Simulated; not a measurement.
# AuIn32P32: results and run times by method

The system is a supercell of composition AuIn32P32 with a charge of +1 per cell. A run at the HSE06 level (65 atoms, 1×1×1 shifted k mesh) took 28 s, on one NVIDIA GB200 GPU and 8 threads of an Arm Neoverse V2. Every run below took under a minute.

Cell: 65 atoms, edges of 11.756 Å, angles of 90°, 25.00 Å³ per atom. Single point with forces, populations and analysis of states, run with an electronic-structure code. Settings: plane waves to 420 eV with PAW; a 1×1×1 shifted k mesh; no spin polarisation; symmetry off. HSE06 took 28 s on one NVIDIA GB200 GPU and 8 threads of an Arm Neoverse V2. Result: gap 2.26 eV, largest force 0.059 eV/Å.

Starting cell: 65 atoms, edges of 11.756 Å, angles of 90°, 25.00 Å³ per atom. Its atoms' positions may differ from those above. Relaxation of the atoms, computed with an electronic-structure code. Further output: populations. Settings: plane waves to 420 eV with PAW; a 1×1×1 shifted k mesh; no spin polarisation; symmetry off. PBEsol took 16 s on one NVIDIA GB200 GPU and 8 threads of an Arm Neoverse V2. Result: gap 1.40 eV.

The HSE06 run was launched with `dft run in.yaml --threads 8 --pin off --max-ram 118750MiB --runs-dir r --events-out ev --progress --plain --backend cuda --devices 0, --max-vram 170GiB`.

Times are wall-clock times, each measured once on a shared host, where other jobs can slow it. Other jobs may have used the GPU too. The program was a development build of December 2026, and later builds may differ in speed. Gaps lie between the cell's highest filled and lowest empty level on the k mesh. Results belong to these settings; their convergence is not shown here.
